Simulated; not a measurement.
B2GeH at 12 levels of theory: results, times and hardware

B2GeH has 4 atoms, and is taken here with a charge of +1 and with spin multiplicity 3, which need not be its ground state. A run at the CCSDT(Q)/cc-pVTZ level (117 basis functions) finished in 37 s, on one NVIDIA H100 GPU and 2 threads of an AMD EPYC 7R13 (Zen 3). Every run below took under five minutes.

Neighbour distances: B–Ge 1.87 to 2.13 Å, B–B 1.56 Å, B–H 1.18 Å. Single points, run with an electronic-structure code.

Method            Basis                    Energy (hartree)  Correlation energy (hartree)  Wall time  Hardware                                            Notes
PBE               cc-pVTZ (117 functions)  −2126.48777       –                             9.5 s      1 × NVIDIA H100 + 2 threads, AMD EPYC 7R13 (Zen 3)  unrestricted
r²SCAN            cc-pVTZ (117 functions)  −2126.83697       –                             7.0 s      1 × NVIDIA H100 + 2 threads, AMD EPYC 7R13 (Zen 3)  unrestricted; also forces
HF                cc-pVTZ (117 functions)  −2124.93358       –                             14 s       1 thread, AMD EPYC 7R13 (Zen 3)                     unrestricted
B3LYP             cc-pVTZ (117 functions)  −2126.93436       –                             8.5 s      1 × NVIDIA H100 + 2 threads, AMD EPYC 7R13 (Zen 3)  unrestricted
PBE0              cc-pVTZ (117 functions)  −2126.54618       –                             11 s       1 × NVIDIA H100 + 2 threads, AMD EPYC 7R13 (Zen 3)  unrestricted; also forces
ωB97M-V           cc-pVTZ (117 functions)  −2126.74246       –                             17 s       1 × NVIDIA H100 + 2 threads, AMD EPYC 7R13 (Zen 3)  unrestricted; also forces
PBE-QIDH          cc-pVTZ (117 functions)  −2126.14523       –                             12 s       1 × NVIDIA H100 + 2 threads, AMD EPYC 7R13 (Zen 3)  16 frozen orbitals; unrestricted
MP2               cc-pVDZ (60 functions)   −2125.06085       −0.21781                      7.0 s      1 thread, Intel Xeon at 2.5 GHz                     11 frozen orbitals; restricted open-shell; no search from other starts; also forces
RPA@PBE           cc-pVTZ (117 functions)  −2125.34523       −0.45004                      17 s       1 × NVIDIA H100 + 2 threads, AMD EPYC 7R13 (Zen 3)  16 frozen orbitals; unrestricted
SC-NEVPT2(10,10)  cc-pVDZ (60 functions)   −2125.04728       –                             81 s       1 thread, Intel Xeon at 2.5 GHz                     frozen core; restricted open-shell
CCSD(T)           cc-pVTZ (117 functions)  −2125.20725       −0.28316                      26 s       1 × NVIDIA H100 + 2 threads, AMD EPYC 7R13 (Zen 3)  16 frozen orbitals; restricted open-shell; also forces
CCSDT(Q)          cc-pVTZ (117 functions)  −2125.21037       −0.27786                      37 s       1 × NVIDIA H100 + 2 threads, AMD EPYC 7R13 (Zen 3)  16 frozen orbitals; unrestricted

No ratio to PBE/cc-pVTZ is drawn for the higher levels, because of different hardware or settings or searches for a lower state. Some correlated runs don't start from the lowest Hartree–Fock determinant. ⟨S²⟩ of the unrestricted determinant reaches 2.29, against 2.00 for a pure spin state. The T1 diagnostic reaches 0.075, so coupled cluster is less dependable here than usual.

The CCSDT(Q)/cc-pVTZ run was launched with:
    dft run in.yaml --threads 2 --pin off --events-out ev --progress --plain --max-ram 24576MiB --backend cuda --devices 0, --max-vram 18GiB

Times are wall-clock times, each measured once on a shared host, where other jobs can slow it. Other jobs may have used the GPU too. The program was a development build of December 2026, and later builds may differ in speed. Unless noted, its times include a search for a lower state from other starts. Results belong to these settings; their convergence is not shown here.
